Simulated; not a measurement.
# What r²SCAN and CCSD(T) cost for C4H9GeNSi

C4H9GeNSi (SMILES [SiH3]c1ccc[n]1[GeH3]) has 16 atoms, and is taken here as neutral and with spin multiplicity 1. A run at the CCSD(T)/def2-SVP level (165 basis functions) finished in 2.7 min, on 2 threads of an Intel Xeon at 2.5 GHz (Skylake/Cascade Lake). Every run below took under five minutes.

Neighbour distances include: Ge–N 1.87 Å, Si–C 1.86 Å, C–N 1.37 to 1.39 Å, C–C 1.38 to 1.42 Å. Single points, run with an electronic-structure code. Hardware for each run: 2 threads of an Intel Xeon at 2.5 GHz (Skylake/Cascade Lake).

| Method | Basis | Energy (hartree) | Correlation energy (hartree) | Wall time | Notes |
| --- | --- | --- | --- | --- | --- |
| MP2 | def2-TZVPP (371 functions) | −2576.76628 | −1.23418 | 58 s | 19 frozen orbitals |
| CCSD(T) | def2-SVP (165 functions) | −2576.05881 | −1.12344 | 2.7 min | 19 frozen orbitals |

No ratio is drawn from the two times, since the runs differ in settings.

Another geometry was used too. Neighbour distances include: Ge–N 1.83 Å, Si–C 1.86 Å, C–N 1.37 to 1.38 Å, C–C 1.37 to 1.41 Å. Single point, computed with an electronic-structure code. Settings: def2-SVP (165 functions); no search from other starts. r²SCAN-D4 took 7.5 s on 2 threads of an Intel Xeon at 2.5 GHz (Skylake/Cascade Lake). Result: energy −2578.41062 hartree, HOMO–LUMO gap 4.95 eV.

The CCSD(T)/def2-SVP run was launched with `dft run input.yaml --threads 2 --pin off --max-ram 5220MiB --events-out events.jsonl --progress --plain --runs-dir runs`.

Times are wall-clock times, each measured once on a shared host, where other jobs can slow it. The times of the program are those of a development build of December 2026. Unless noted, its times include a search for a lower state from other starts. The results hold for the settings shown, and need not be converged.
